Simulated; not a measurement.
# GaAlPH5 at 2 levels of theory: results, times and hardware

GaAlPH5 has 8 atoms, and is taken here as neutral and with spin multiplicity 1. A run at the r²SCAN-D4/def2-SVP level (93 basis functions) needed 1.4 s, on 2 threads of an Intel Xeon 6975P-C (Granite Rapids). Every run below took under ten seconds.

Neighbour distances include: Ga–P 2.62 Å, Ga–Al 2.94 Å, Al–P 2.41 Å, P–H 1.37 to 1.39 Å. Single points, run with an electronic-structure code. Hardware for each run: 2 threads of an Intel Xeon 6975P-C (Granite Rapids).

| Method | Basis | Energy (hartree) | HOMO–LUMO gap (eV) | Wall time | Notes |
| --- | --- | --- | --- | --- | --- |
| r²SCAN-D4 | def2-SVP (93 functions) | −2511.12522 | 3.35 | 1.4 s | no search from other starts |
| HF | STO-3G (41 functions) | −2479.58688 | – | 0.77 s |  |

No cost ratio is given, since the runs differ in settings.

The r²SCAN-D4/def2-SVP run was launched with `dft run input.yaml --threads 2 --pin off --max-ram 4350MiB --events-out events.jsonl --progress --plain --runs-dir runs`.

Each time is the wall time of a single run on a host shared with other jobs, which makes it rough. The program was a development build of December 2026, and later builds may differ in speed. Unless noted, its times include a search for a lower state from other starts. The results hold for the settings shown, and need not be converged.
